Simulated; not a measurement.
# How long does r²SCAN take for VMn2Si?

The system is a crystal of composition VMn2Si. A relaxation of cell and atoms at the r²SCAN level (4 atoms, 14×14×14 k mesh) took 2.8 min, on 1 thread of an Arm Neoverse V2. Every run below took under five minutes.

Starting cell: 4 atoms, space group Fm-3m, edges of 4.004 Å, angles of 60°, 11.35 Å³ per atom. Relaxations of cell and atoms, computed with an electronic-structure code. Further output: populations. Settings: a 14×14×14 k mesh; spin-polarised.
- PBE (plane waves to 420 eV with PAW): 66 s on 1 thread of an Arm Neoverse V1; relaxed volume 11.35 Å³/atom, no gap, net moment 0.94 μB
- r²SCAN (plane waves to 500 eV with PAW): 2.8 min on 1 thread of an Arm Neoverse V2; relaxed volume 11.15 Å³/atom, no gap, net moment 1.00 μB

No ratio is drawn from the two times, since the runs differ in hardware and settings.

The r²SCAN run was launched with `dft run input.yaml --threads 1 --pin off --max-ram 2560MiB --backend cpu --events-out ev --progress --plain --runs-dir out`.

Each time is the wall time of a single run on a shared host, where other jobs can slow it. The program was a development build of December 2026, and later builds may differ in speed. With spin, its times can include a search for a lower state. Some runs may not have reached the lowest state. Results belong to these settings; their convergence is not shown here.
